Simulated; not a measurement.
BSi at 14 levels of theory: results, times and hardware

BSi has 2 atoms, and is taken here with a charge of +1 and with spin multiplicity 5, which need not be its ground state. A run at the CCSDT(Q)/cc-pVTZ level (64 basis functions) finished in 18 s, on one NVIDIA H100 GPU and 2 threads of an AMD EPYC 7R13 (Zen 3).

Neighbour distances: B–Si 2.09 Å. Single points, run with an electronic-structure code.

Method    Basis                       Energy (hartree)  Correlation energy (hartree)  Wall time  Hardware                                            Notes
BLYP      cc-pVDZ (32 functions)      −313.75035        –                             0.52 s     1 thread, Arm Neoverse V2                           unrestricted
PBE       cc-pVDZ (32 functions)      −313.57124        –                             0.58 s     1 thread, Arm Neoverse V2                           unrestricted
r²SCAN    cc-pVDZ (32 functions)      −313.72091        –                             1.3 s      1 thread, Arm Neoverse V2                           unrestricted
HF        cc-pVDZ (32 functions)      −313.11209        –                             0.40 s     1 thread, Arm Neoverse V2                           unrestricted
B3LYP     cc-pVDZ (32 functions)      −313.76766        –                             0.70 s     1 thread, Arm Neoverse V2                           unrestricted
PBE0      cc-pVDZ (32 functions)      −313.59698        –                             0.70 s     1 thread, Arm Neoverse V2                           unrestricted
ωB97M-V   cc-pVDZ (32 functions)      −313.71759        –                             2.6 s      1 thread, Arm Neoverse V2                           unrestricted
B2PLYP    cc-pVDZ (32 functions)      −313.60161        –                             1.7 s      1 thread, Arm Neoverse V2                           6 frozen orbitals; unrestricted
MP2       6-31G (22 functions)        −313.13052        −0.04946                      0.24 s     1 thread, Arm Neoverse V2                           6 frozen orbitals; restricted open-shell; no search from other starts; also forces
RPA@PBE   cc-pVDZ (32 functions)      −313.29707        −0.20241                      0.73 s     1 thread, Arm Neoverse V2                           6 frozen orbitals; unrestricted
CCSD(T)   cc-pVDZ (32 functions)      −313.22514        −0.11305                      1.0 s      1 thread, Arm Neoverse V2                           6 frozen orbitals; unrestricted
CCSD(T)   def2-QZVPP (127 functions)  −313.26176        −0.13370                      11 s       4 threads, Arm Neoverse N1                          6 frozen orbitals; unrestricted
CCSDT     def2-SVP (32 functions)     −313.10707        −0.11409                      2.7 s      1 thread, Arm Neoverse V2                           6 frozen orbitals; unrestricted
CCSDT(Q)  cc-pVDZ (32 functions)      −313.22785        −0.11576                      3.8 s      1 thread, Arm Neoverse V2                           6 frozen orbitals; unrestricted
CCSDT(Q)  cc-pVTZ (64 functions)      −313.25530        −0.13192                      18 s       1 × NVIDIA H100 + 2 threads, AMD EPYC 7R13 (Zen 3)  6 frozen orbitals; unrestricted
full CI   cc-pVDZ (32 functions)      −313.22792        –                             22 s       1 thread, Arm Neoverse V2                           6 frozen orbitals; restricted open-shell

No ratio to PBE/cc-pVDZ is drawn for the higher levels, because of different hardware or settings or searches for a lower state. CCSDT(Q)/cc-pVDZ lies 2.71 millihartree below CCSD(T)/cc-pVDZ. The T1 diagnostic reaches 0.086, so coupled cluster is less dependable here than usual.

The CCSDT(Q)/cc-pVTZ run was launched with:
    dft run in.yaml --threads 2 --pin off --events-out ev --progress --plain --max-ram 49920MiB --backend cuda --devices 0, --max-vram 37GiB

Each time is the wall time of a single run on a shared host, where other jobs can slow it. Other jobs may have used the GPU too. The program was a development build of December 2026, and later builds may differ in speed. Unless noted, its times include a search for a lower state from other starts. The results hold for the settings shown, and need not be converged.
